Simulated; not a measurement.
# What r²SCAN and CAM-B3LYP cost for C3H12OSi2

C3H12OSi2 (SMILES CCC(O)[SiH2][SiH3]) has 18 atoms, and is taken here as neutral and with spin multiplicity 1. A geometry optimisation at the CAM-B3LYP-D4/6-31G level (86 basis functions) needed 62 s, on 2 threads of an Intel Xeon Platinum 8488C (Sapphire Rapids). Every run below took under five minutes.

Neighbour distances at the start include: Si–Si 2.34 Å, Si–C 1.90 Å, C–O 1.46 Å, C–C 1.49 to 1.52 Å. Geometry optimisations, computed with an electronic-structure code.
- r²SCAN-D4 (STO-3G, 50 functions; no search from other starts): 58 s on 1 thread of an Arm Neoverse V2; energy −766.44962 hartree, dipole 1.21 D
- CAM-B3LYP-D4 (6-31G, 86 functions): 62 s on 2 threads of an Intel Xeon Platinum 8488C (Sapphire Rapids); energy −775.48823 hartree, dipole 2.16 D

No cost ratio is given, since the runs differ in hardware and settings.

The CAM-B3LYP-D4/6-31G run was launched with `dft run input.yaml --threads 2 --pin off --max-ram 3072MiB --backend cpu --events-out ev --progress --plain --runs-dir out`.

Times are wall-clock times, each measured once on a host shared with other jobs, which makes it rough. The program was a development build of December 2026, and later builds may differ in speed. Unless noted, its times include a search for a lower state from other starts. The results hold for the settings shown, and need not be converged.
